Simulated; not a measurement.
# The cost of calculations on TiH2Se2Cl2

TiH2Se2Cl2 has 7 atoms, and is taken here as neutral and with spin multiplicity 1. A run at the r²SCAN-D4/def2-SVP level (141 basis functions) needed 6.6 s, on 2 threads of an Arm Neoverse V2. Every run below took under ten seconds.

Neighbour distances: Ti–Se 2.26 to 2.39 Å, Ti–Cl 2.11 to 2.44 Å, Se–H 1.43 Å, Cl–H 1.28 Å. Single points, run with an electronic-structure code. Each run used 2 threads of an Arm Neoverse V2.

| Method | Basis | Energy (hartree) | HOMO–LUMO gap (eV) | Wall time | Notes |
| --- | --- | --- | --- | --- | --- |
| r²SCAN-D4 | def2-SVP (141 functions) | −6573.27645 | 2.47 | 6.6 s | no search from other starts |
| HF | STO-3G (74 functions) | −6497.42823 | – | 1.0 s |  |

No cost ratio is given, since the runs differ in settings.

The r²SCAN-D4/def2-SVP run was launched with `dft run input.yaml --threads 2 --pin off --max-ram 6090MiB --events-out events.jsonl --progress --plain --runs-dir runs`.

Times are wall-clock times, each measured once on a shared host, where other jobs can slow it. The program was a development build of December 2026, and later builds may differ in speed. Unless noted, its times include a search for a lower state from other starts. The results hold for the settings shown, and need not be converged.
